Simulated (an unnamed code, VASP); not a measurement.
# Si20: results and run times by method

The system is a slab of composition Si20. A run at the HSE06 level (20 atoms, 4×3×1 k mesh) finished in 46 min in VASP, with 1 MPI rank on an Intel Xeon.

Cell: 20 atoms, edges of 3.842, 5.433 and 30.287 Å, angles of 90°. Single points with forces and stress, run with VASP 6.6.1. Settings: no spin polarisation.

| Method | Basis | k mesh | Gap (eV) | Largest force (eV/Å) | Wall time | Hardware | Notes |
| --- | --- | --- | --- | --- | --- | --- | --- |
| PBEsol | PAW (Si), 520 eV | 6×4×1 | none | 0.043 | 28 min | 1 MPI rank, Intel Xeon Platinum 8259CL (Cascade Lake) | also fields on a grid |
| HSE06 | PAW (Si), 400 eV | 4×3×1 | none | 0.168 | 46 min | 1 MPI rank, Intel Xeon | PRECFOCK = Fast |

No cost ratio is given, since the runs differ in hardware and settings. The time of HSE06 includes a first step with PBE, which took 5.7 min.

Another structure of this composition, at the start: 20 atoms, edges of 3.832, 9.180 and 25.884 Å, angles of 90°. Relaxation of the atoms, computed with the unnamed code. Further output: fields on a grid. Settings: plane waves to 500 eV with PAW; a 7×3×1 k mesh; no spin polarisation; r²SCAN. Result: no gap.

Each step of the HSE06 run was launched with `mpirun -np 1 vasp_std > vasp.out`.

Times are wall-clock times, each measured once on a shared host, where other jobs can slow it. Results belong to these settings; their convergence is not shown here.
